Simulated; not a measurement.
# How long does r²SCAN take for CAl2O2?

CAl2O2 has 5 atoms, and is taken here as neutral and with spin multiplicity 1. A run at the r²SCAN-D4/def2-SVP level (78 basis functions) took 4.2 s, on 1 thread of an Intel Xeon at 2.5 GHz (Skylake/Cascade Lake). Every run below took under ten seconds.

Neighbour distances: Al–Al 2.96 Å, Al–O 1.67 to 2.17 Å, Al–C 2.20 Å, C–O 1.19 Å. Single points, computed with an electronic-structure code. Each one ran with 1 thread of an Intel Xeon at 2.5 GHz (Skylake/Cascade Lake).
- r²SCAN-D4 (def2-SVP, 78 functions; no search from other starts): 4.2 s; energy −672.97555 hartree
- HF (STO-3G, 33 functions): 0.71 s; energy −663.05466 hartree

No cost ratio is given, since the runs differ in settings.

The r²SCAN-D4/def2-SVP run was launched with `dft run input.yaml --threads 1 --pin off --max-ram 2610MiB --events-out events.jsonl --progress --plain --runs-dir runs`.

Times are wall-clock times, each measured once on a shared host, where other jobs can slow it. The times of the program are those of a development build of December 2026. Unless noted, its times include a search for a lower state from other starts. The results hold for the settings shown, and need not be converged.
